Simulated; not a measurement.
# Timings for RbO3Cl: PBE, PBE0 and more

The system is a crystal of composition RbO3Cl. A run at the PBE0 level (5 atoms, 4×4×4 k mesh) needed 52 s, on 2 threads of an Arm Neoverse V1. Every run below took under a minute.

Starting cell: 5 atoms, space group R3m, edges of 4.449 Å, angles of 86.4°, 17.51 Å³ per atom. Relaxations of cell and atoms, run with an electronic-structure code. Settings: a 6×6×6 k mesh; no spin polarisation.

| Method | Basis | Relaxed volume (Å³/atom) | Gap (eV) | Wall time | Hardware |
| --- | --- | --- | --- | --- | --- |
| PBE | PAW, 420 eV | 19.26 | 5.24 | 25 s | 1 thread, Intel Xeon 6975P-C (Granite Rapids) |
| PBEsol | PAW, 420 eV | 17.48 | 5.11 | 13 s | 1 thread, Intel Xeon 6975P-C (Granite Rapids) |
| r²SCAN | PAW (an earlier set), 500 eV | 17.33 | 5.69 | 54 s | 2 threads, Arm Neoverse V1 |

No ratio to PBE is drawn for r²SCAN, since the runs differ in hardware and settings.

Another cell: 5 atoms, space group R3m, edges of 4.433 Å, angles of 86.5°, 17.33 Å³ per atom. Single point with forces, stress, DOS, Bader charges, populations and fields on a grid, run with an electronic-structure code. Settings: plane waves to 420 eV with PAW (an earlier set); a 4×4×4 k mesh; no spin polarisation. PBE0 took 52 s on 2 threads of an Arm Neoverse V1. Result: gap 7.68 eV, pressure −0.7 GPa, largest force 0.726 eV/Å.

The forces show that the atoms are well away from equilibrium.

The PBE0 run was launched with `dft run input.yaml --threads 2 --pin off --max-ram 5632MiB --backend cpu --events-out ev --progress --plain --runs-dir out`.

Each time is the wall time of a single run on a shared host, where other jobs can slow it. The program was a development build of December 2026, and later builds may differ in speed. Gaps are read on the k mesh, which can miss the band edges. The results hold for the settings shown, and need not be converged.
